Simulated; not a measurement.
# B2SiH4O: results and run times by method

B2SiH4O has 8 atoms, and is taken here as neutral and with spin multiplicity 1. A run at the CCSD(T)/def2-TZVPP level (191 basis functions) finished in 43 s, on 2 threads of an Arm Neoverse V2. Every run below took under a minute.

Neighbour distances include: B–Si 1.94 to 2.04 Å, B–O 1.57 Å, B–B 1.53 Å, Si–H 1.74 Å. Single points, run with an electronic-structure code. Settings: def2-TZVPP (191 functions). Hardware for each run: 2 threads of an Arm Neoverse V2.

| Method | Energy (hartree) | Correlation energy (hartree) | HOMO–LUMO gap (eV) | Wall time | Notes |
| --- | --- | --- | --- | --- | --- |
| PBE-D4 | −416.46781 | – | – | 2.0 s |  |
| r²SCAN-D4 | −416.67202 | – | – | 4.2 s |  |
| B3LYP-D4 | −416.80799 | – | – | 2.8 s |  |
| PBE0-D4 | −416.50156 | – | 3.77 | 2.8 s |  |
| ωB97M-V | −416.69729 | – | – | 8.5 s |  |
| CCSD(T) | −416.05234 | −0.63799 | – | 43 s | 8 frozen orbitals |

At the same numerical settings on the same kind of machine, r²SCAN-D4 took about 2.1 times as long as PBE-D4, ωB97M-V about 4.2 times and CCSD(T) about 21 times.

The CCSD(T) run was launched with `dft run in.yaml --threads 2 --pin off --events-out ev --progress --plain --max-ram 4352MiB`.

Each time is the wall time of a single run on a shared host, where other jobs can slow it. The program was a development build of December 2026, and later builds may differ in speed. Unless noted, its times include a search for a lower state from other starts. The results hold for the settings shown, and need not be converged.
